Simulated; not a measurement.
# Timings for C2H5Cl3HfSe: PBE, CCSD(T) and more

C2H5Cl3HfSe has 12 atoms, and is taken here with a charge of +1 and with spin multiplicity 2. A run at the CCSD(T)/def2-TZVPP level (362 basis functions) finished in 5.1 min, on one NVIDIA H100 GPU and 2 threads of an AMD EPYC 7R13 (Zen 3). Every run below took under ten minutes.

Neighbour distances include: Hf–Se 2.52 Å, Hf–Cl 2.32 to 2.33 Å, Hf–C 3.10 Å, C–Se 1.99 Å. Single points, computed with an electronic-structure code. Settings: unrestricted; core potential. Each one ran with one NVIDIA H100 GPU and 2 threads of an AMD EPYC 7R13 (Zen 3).

| Method | Basis | Energy (hartree) | Correlation energy (hartree) | Wall time | Notes |
| --- | --- | --- | --- | --- | --- |
| PBE-D4 | def2-TZVPP (362 functions) | −3908.44312 | – | 6.5 s |  |
| r²SCAN-D4 | def2-TZVPP (362 functions) | −3909.32406 | – | 9.1 s |  |
| B3LYP-D4 | def2-TZVPP (362 functions) | −3909.55892 | – | 7.0 s |  |
| PBE0-D4 | def2-TZVPP (362 functions) | −3908.60482 | – | 9.5 s |  |
| ωB97M-V | def2-TZVPP (362 functions) | −3909.11360 | – | 9.6 s |  |
| B2PLYP | def2-TZVPP (362 functions) | −3908.49432 | – | 6.5 s | 26 frozen orbitals |
| MP2 | def2-QZVPP (644 functions) | −3906.53981 | −1.90118 | 12 s | 26 frozen orbitals |
| CCSD(T) | def2-TZVPP (362 functions) | −3906.15480 | −1.60612 | 5.1 min | 26 frozen orbitals |

No ratio to PBE-D4/def2-TZVPP is drawn for the higher levels, because of different settings or searches for a lower state.

The CCSD(T)/def2-TZVPP run was launched with `dft run in.yaml --threads 2 --pin off --events-out ev --progress --plain --max-ram 22528MiB --backend cuda --devices 0, --max-vram 18GiB`.

Times are wall-clock times, each measured once on a shared host, where other jobs can slow it. Other jobs may have used the GPU too. The times of the program are those of a development build of December 2026. Unless noted, its times include a search for a lower state from other starts. Results belong to these settings; their convergence is not shown here.
